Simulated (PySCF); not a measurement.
Timings for C6H10ClFO: KT2 and PBE0

C6H10ClFO (SMILES CC(F)C(C)(C)C(=O)Cl) has 19 atoms, and is taken here as neutral and with spin multiplicity 1. An NMR calculation at the PBE0/pcSseg-1 level (210 basis functions) needed 64 s in PySCF, on 1 thread of an Arm Neoverse N1. Every run below took under five minutes.

Neighbour distances include: C–Cl 1.79 Å, C–F 1.38 Å, C–O 1.18 Å, C–C 1.51 to 1.55 Å. NMR calculations, run with PySCF 2.14.0 (with in-house routines). Settings: pcSseg-1 (210 functions); density fitting. Each one ran with 1 thread of an Arm Neoverse N1.

Method  Mean C shielding (ppm)  Mean H shielding (ppm)  HOMO–LUMO gap (eV)  Wall time  Notes
KT2     117.4                   29.52                   4.96                88 s
PBE0    117.1                   29.53                   7.41                64 s       continuum solvent, methanol

No cost ratio is given, since the runs differ in settings.

Times are wall-clock times, each measured once on a shared host, where other jobs can slow it. The results hold for the settings shown, and need not be converged.
